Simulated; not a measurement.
AlSiH5O2 at 2 levels of theory: results, times and hardware

AlSiH5O2 (SMILES [OH][AlH][O][SiH3]) has 9 atoms, and is taken here as neutral and with spin multiplicity 3, which need not be its ground state. A run at the PBE0/def2-TZVPD level (211 basis functions) took 2.8 min, on 1 thread of an Arm Neoverse N1. Every run below took under five minutes.

Neighbour distances include: Si–O 1.65 Å, Al–O 1.70 Å, Si–H 1.49 Å, Al–H 1.56 Å. Single point, run with an electronic-structure code. Settings: def2-TZVPD (211 functions); unrestricted. PBE0 took 2.8 min on 1 thread of an Arm Neoverse N1. Result: energy −684.96804 hartree.

Another geometry was used too. Neighbour distances include: Si–O 1.63 Å, Al–O 1.64 to 1.68 Å, Si–H 1.46 Å, Al–H 1.50 Å. Single point, run with an electronic-structure code. Settings: def2-SVP (89 functions); unrestricted; no search from other starts. r²SCAN-D4 took 28 s on 1 thread of an Arm Neoverse N1. Result: energy −684.85292 hartree.

The PBE0/def2-TZVPD run was launched with:
    dft run input.yaml --threads 1 --pin off --max-ram 2610MiB --events-out events.jsonl --progress --plain --runs-dir runs

Each time is the wall time of a single run on a shared host, where other jobs can slow it. The times of the program are those of a development build of December 2026. Unless noted, its times include a search for a lower state from other starts. Results belong to these settings; their convergence is not shown here.
